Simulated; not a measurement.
# W3O9: results and run times by method

W3O9 has 12 atoms, and is taken here with a charge of −1 and with spin multiplicity 2. A run at the PBE0-D4/def2-TZVP level (399 basis functions) took 34 s, on 4 threads of an AMD EPYC 7B13 (Zen 3).

Neighbour distances: W–W 2.95 Å, W–O 1.69 to 1.95 Å. Single points, run with an electronic-structure code. Settings: def2-TZVP (399 functions); unrestricted; no search from other starts; core potential. Hardware for each run: 4 threads of an AMD EPYC 7B13 (Zen 3).

| Method | Energy (hartree) | Wall time | Notes |
| --- | --- | --- | --- |
| PBE-D4 | −878.84408 | 14 s | started from an earlier run |
| r²SCAN-D4 | −879.16302 | 30 s | started from an earlier run |
| PBE0-D4 | −878.57239 | 34 s |  |

No ratio to PBE-D4 is drawn for r²SCAN-D4 or PBE0-D4, because of different settings or a start from an earlier run.

The PBE0-D4 run was launched with `dft run in.yaml --threads 4 --pin off --events-out ev --progress --plain --max-ram 6963MiB`.

Each time is the wall time of a single run on a shared host, where other jobs can slow it. The times of the program are those of a development build of December 2026. The results hold for the settings shown, and need not be converged.
